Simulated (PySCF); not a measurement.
# Timings for C5H13O2P: mPW1PW91 and PBE0

C5H13O2P (SMILES CCP(C)(=O)COC) has 21 atoms, and is taken here as neutral and with spin multiplicity 1. An NMR calculation at the PBE0/pcSseg-1 level (208 basis functions) took 38 s in PySCF, on 1 thread of an Arm Neoverse V1. Every run below took under a minute.

Neighbour distances include: P–O 1.50 Å, C–P 1.81 to 1.84 Å, C–O 1.40 Å, C–C 1.52 Å. NMR calculations, computed with PySCF 2.14.0 (with in-house routines). Settings: pcSseg-1 (208 functions); density fitting. Each one ran with 1 thread of an Arm Neoverse V1.

| Method | Mean C shielding (ppm) | Mean H shielding (ppm) | HOMO–LUMO gap (eV) | Wall time | Notes |
| --- | --- | --- | --- | --- | --- |
| PBE0 | 150.3 | 29.19 | 8.83 | 38 s | continuum solvent, chloroform; also field gradients |
| mPW1PW91 | 148.9 | 29.35 | 8.41 | 34 s |  |

No ratio is drawn from the two times, since the runs differ in settings.

Times are wall-clock times, each measured once on a shared host, where other jobs can slow it. Results belong to these settings; their convergence is not shown here.
